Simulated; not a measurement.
# The cost of calculations on Sr5Te5

The system is a slab of composition Sr5Te5. A relaxation of the atoms at the r²SCAN level (10 atoms, 6×4×1 k mesh) took 3.2 min, on 4 threads of an Arm Neoverse V1.

Starting cell: 10 atoms, edges of 4.743, 6.708 and 23.486 Å, angles of 90°. Relaxation of the atoms, computed with an electronic-structure code. Settings: plane waves to 500 eV with PAW (an earlier set); a 6×4×1 k mesh; no spin polarisation. r²SCAN took 3.2 min on 4 threads of an Arm Neoverse V1. Result: gap 1.82 eV.

Another structure of this composition, at the start: 10 atoms, edges of 4.751, 6.719 and 23.502 Å, angles of 90°. Relaxation of the atoms, computed with an electronic-structure code. Further output: fields on a grid. Settings: plane waves to 420 eV with PAW (an earlier set); a 6×4×1 k mesh; no spin polarisation. PBE took 76 s on 4 threads of an Arm Neoverse V2. Result: gap 1.46 eV.

The r²SCAN run was launched with `dft run input.yaml --threads 4 --pin off --max-ram 12288MiB --backend cpu --events-out ev --progress --plain --runs-dir out`.

Times are wall-clock times, each measured once on a shared host, where other jobs can slow it. The times of the program are those of a development build of December 2026. Gaps lie between the cell's highest filled and lowest empty level on the k mesh. The results hold for the settings shown, and need not be converged.
